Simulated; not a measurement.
# Timings for SnSiH6S: SVWN5, RPA@HF and more

SnSiH6S has 9 atoms, and is taken here with a charge of +1 and with spin multiplicity 2. A run at the RPA@HF/x2c-TZVPPall level (228 basis functions) took 31 s, on 2 threads of an Arm Neoverse V1. Every run below took under a minute.

Neighbour distances include: Sn–Si 2.56 Å, Si–S 2.14 Å, Sn–H 1.71 Å, S–H 1.34 Å. Single points, run with an electronic-structure code. Settings: unrestricted; core potential. Each run used 2 threads of an Arm Neoverse V1.

| Method | Basis | Energy (hartree) | Wall time | Notes |
| --- | --- | --- | --- | --- |
| SVWN5 | def2-SVP (92 functions) | −902.12474 | 6.0 s | also forces |
| B3LYP5 | def2-mTZVP (98 functions) | −905.16019 | 3.6 s |  |

No ratio is drawn from the two times, since the runs differ in settings.

Another geometry was used too. Neighbour distances include: Sn–Si 2.50 Å, Si–S 2.14 Å, Sn–H 1.69 to 1.77 Å, S–H 1.35 Å. The geometry need not be a minimum. Single point, run with an electronic-structure code. Settings: x2c-TZVPPall (228 functions); unrestricted. RPA@HF (28 frozen orbitals) took 31 s on 2 threads of an Arm Neoverse V1. Result: energy −6866.00705 hartree, correlation energy −0.75001 hartree.

The RPA@HF/x2c-TZVPPall run was launched with `dft run in.yaml --threads 2 --pin off --events-out ev --progress --plain --max-ram 4352MiB`.

Times are wall-clock times, each measured once on a host shared with other jobs, which makes it rough. The program was a development build of December 2026, and later builds may differ in speed. Unless noted, its times include a search for a lower state from other starts. The results hold for the settings shown, and need not be converged.
